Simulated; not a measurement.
# CH8GeSi2 at 8 levels of theory: results, times and hardware

CH8GeSi2 (SMILES [CH3][GeH]1[SiH2][SiH2]1) has 12 atoms, and is taken here as neutral and with spin multiplicity 1. A run at the CCSD(T)/def2-TZVPP level (275 basis functions) finished in 3.8 min, on 4 threads of an Arm Neoverse V1. Every run below took under five minutes.

Neighbour distances include: Ge–Si 2.38 Å, Ge–C 1.96 Å, Si–Si 2.33 Å, Ge–H 1.54 Å. Single points, run with an electronic-structure code. Each run used 4 threads of an Arm Neoverse V1.

| Method | Basis | Energy (hartree) | Correlation energy (hartree) | HOMO–LUMO gap (eV) | Dipole (D) | Wall time | Notes |
| --- | --- | --- | --- | --- | --- | --- | --- |
| PBE-D4 | def2-TZVPP (275 functions) | −2698.24312 | – | 3.95 | 1.08 | 3.2 s | also forces |
| r²SCAN-D4 | def2-TZVPP (275 functions) | −2698.82720 | – | 4.32 | 1.04 | 6.0 s | also forces |
| B3LYP-D4 | def2-TZVPP (275 functions) | −2699.02184 | – | 5.41 | 0.98 | 7.0 s | also forces |
| PBE0-D4 | def2-TZVPP (275 functions) | −2698.36503 | – | 5.71 | – | 4.4 s |  |
| ωB97X-V | def2-TZVPP (275 functions) | −2698.61786 | – | 9.88 | – | 11 s |  |
| B2PLYP | def2-TZVPP (275 functions) | −2698.25139 | – | – | – | 7.5 s | 20 frozen orbitals |
| MP2 | def2-QZVPP (526 functions) | −2696.79332 | −0.97796 | – | – | 31 s | 20 frozen orbitals |
| CCSD(T) | def2-TZVPP (275 functions) | −2696.52499 | −0.77027 | – | – | 3.8 min | 20 frozen orbitals |

With matching settings and hardware, r²SCAN-D4/def2-TZVPP took about 1.9 times as long as PBE-D4/def2-TZVPP, and B3LYP-D4/def2-TZVPP about 2.2 times. No ratio to PBE-D4/def2-TZVPP is drawn for the other higher levels, since the runs differ in settings.

The CCSD(T)/def2-TZVPP run was launched with `dft run in.yaml --threads 4 --pin off --events-out ev --progress --plain --max-ram 10444MiB`.

Times are wall-clock times, each measured once on a shared host, where other jobs can slow it. The program was a development build of December 2026, and later builds may differ in speed. Unless noted, its times include a search for a lower state from other starts. Results belong to these settings; their convergence is not shown here.
